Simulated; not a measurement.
# C2H7BOS: results and run times by method

C2H7BOS (SMILES BSCOC) has 12 atoms, and is taken here as neutral and with spin multiplicity 1. A run at the CCSD(T)/def2-TZVPP level (264 basis functions) took 2.6 min, on 4 threads of an Arm Neoverse V2. Every run below took under five minutes.

Neighbour distances include: C–S 1.81 Å, B–S 1.76 Å, C–O 1.39 to 1.41 Å, C–H 1.09 to 1.10 Å. Single points, computed with an electronic-structure code. Each run used 4 threads of an Arm Neoverse V2.

| Method | Basis | Energy (hartree) | Correlation energy (hartree) | HOMO–LUMO gap (eV) | Dipole (D) | Wall time | Notes |
| --- | --- | --- | --- | --- | --- | --- | --- |
| LDA | def2-TZVPP (264 functions) | −575.80268 | – | 4.09 | – | 1.1 s |  |
| revPBE-D4 | def2-TZVPP (264 functions) | −578.65849 | – | 4.28 | – | 1.8 s |  |
| B97M-V | def2-TZVPP (264 functions) | −578.64846 | – | 4.99 | – | 8.5 s |  |
| r²SCAN-D4 | def2-TZVPP (264 functions) | −578.62924 | – | 4.86 | 2.48 | 4.1 s | also forces |
| HSE06-D4 | def2-TZVPP (264 functions) | −578.39436 | – | 5.97 | – | 2.8 s |  |
| LC-ωPBE | def2-TZVPP (264 functions) | −578.53101 | – | 11.74 | – | 2.3 s |  |
| PBE0-D4 | def2-TZVPP (264 functions) | −578.41254 | – | 6.76 | – | 2.5 s |  |
| B2PLYP | def2-TZVPP (264 functions) | −578.48090 | – | – | – | 4.9 s | 9 frozen orbitals |
| MP2 | def2-QZVPP (508 functions) | −577.90744 | −0.92644 | – | – | 22 s | 9 frozen orbitals |
| RPA@PBE | def2-TZVPP (264 functions) | −578.35005 | −1.44710 | – | – | 4.9 s | 9 frozen orbitals |
| CCSD(T) | def2-TZVPP (264 functions) | −577.91371 | −0.95245 | – | – | 2.6 min | 9 frozen orbitals |

With matching settings and hardware, B2PLYP/def2-TZVPP took about 4.4 times as long as LDA/def2-TZVPP, RPA@PBE/def2-TZVPP about 4.4 times and CCSD(T)/def2-TZVPP about 140 times. No ratio to LDA/def2-TZVPP is drawn for r²SCAN-D4/def2-TZVPP or MP2/def2-QZVPP, since the runs differ in settings.

The CCSD(T)/def2-TZVPP run was launched with `dft run in.yaml --threads 4 --pin off --events-out ev --progress --plain --max-ram 10444MiB`.

Times are wall-clock times, each measured once on a host shared with other jobs, which makes it rough. The times of the program are those of a development build of December 2026. Unless noted, its times include a search for a lower state from other starts. The results hold for the settings shown, and need not be converged.
